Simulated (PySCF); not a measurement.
# C6H4ClNO2: results and run times by method

C6H4ClNO2 (SMILES O=[N+]([O-])c1ccccc1Cl) has 14 atoms, and is taken here as neutral and with spin multiplicity 1. An NMR calculation at the PBE0/pcSseg-2 level (423 basis functions) finished in 64 s in PySCF, on 2 threads of an AMD EPYC 7R13 (Zen 3). Every run below took under five minutes.

Neighbour distances include: C–Cl 1.71 Å, N–O 1.21 Å, C–N 1.47 Å, C–C 1.38 to 1.39 Å. NMR calculations, computed with PySCF 2.14.0 (with in-house routines). Settings: pcSseg-2 (423 functions); density fitting. Each run used 2 threads of an AMD EPYC 7R13 (Zen 3).

| Method | Mean C shielding (ppm) | Mean H shielding (ppm) | HOMO–LUMO gap (eV) | Wall time | Notes |
| --- | --- | --- | --- | --- | --- |
| KT3 | 51.2 | 24.08 | 3.44 | 85 s |  |
| B97-2 | 44.5 | 23.84 | 5.05 | 61 s |  |
| PBE0 | 42.4 | 23.65 | 5.35 | 64 s | also field gradients and fields on a grid |
| ωB97X-D | 40.9 | 23.73 | 8.84 | 81 s |  |

With matching settings and hardware, ωB97X-D took about as long as KT3. No ratio to KT3 is drawn for PBE0, since the runs differ in settings.

Each time is the wall time of a single run on a shared host, where other jobs can slow it. The results hold for the settings shown, and need not be converged.
